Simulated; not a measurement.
# The cost of calculations on C5H6BCl

C5H6BCl (SMILES BC1=CCC(Cl)=C1) has 13 atoms, and is taken here as neutral and with spin multiplicity 1. A run at the r²SCAN-D4/def2-SVP level (132 basis functions) took 2.8 s, on 2 threads of an Arm Neoverse V2. Every run below took under ten seconds.

Neighbour distances include: C–Cl 1.71 Å, C–C 1.34 to 1.50 Å, B–C 1.54 Å, C–H 1.07 to 1.09 Å. Single points, computed with an electronic-structure code. Each run used 2 threads of an Arm Neoverse V2.
- r²SCAN-D4 (def2-SVP, 132 functions; no search from other starts): 2.8 s; energy −678.66792 hartree, HOMO–LUMO gap 2.89 eV
- HF (STO-3G, 45 functions): 0.22 s; energy −669.41187 hartree

No cost ratio is given, since the runs differ in settings.

The r²SCAN-D4/def2-SVP run was launched with `dft run input.yaml --threads 2 --pin off --max-ram 5220MiB --events-out events.jsonl --progress --plain --runs-dir runs`.

Each time is the wall time of a single run on a shared host, where other jobs can slow it. The times of the program are those of a development build of December 2026. Unless noted, its times include a search for a lower state from other starts. Results belong to these settings; their convergence is not shown here.
